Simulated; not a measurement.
# What HF and r²SCAN cost for SnSi2H2Cl

SnSi2H2Cl has 6 atoms, and is taken here with a charge of +1 and with spin multiplicity 1. A run at the r²SCAN-D4/def2-SVP level (90 basis functions) took 4.2 s, on 1 thread of an Arm Neoverse V2. Every run below took under ten seconds.

Neighbour distances: Sn–Cl 2.58 Å, Sn–Si 2.79 to 2.84 Å, Si–Cl 2.40 Å, Si–H 1.49 to 1.53 Å. Single points, run with an electronic-structure code. Each one ran with 1 thread of an Arm Neoverse V2.
- r²SCAN-D4 (def2-SVP, 90 functions; no search from other starts; core potential): 4.2 s; energy −1254.01227 hartree, HOMO–LUMO gap 0.34 eV
- HF (STO-3G, 56 functions): 2.2 s; energy −6989.97946 hartree

No ratio is drawn from the two times, since the runs differ in settings.

The r²SCAN-D4/def2-SVP run was launched with `dft run input.yaml --threads 1 --pin off --max-ram 2610MiB --events-out events.jsonl --progress --plain --runs-dir runs`.

Each time is the wall time of a single run on a shared host, where other jobs can slow it. The times of the program are those of a development build of December 2026. Unless noted, its times include a search for a lower state from other starts. Results belong to these settings; their convergence is not shown here.
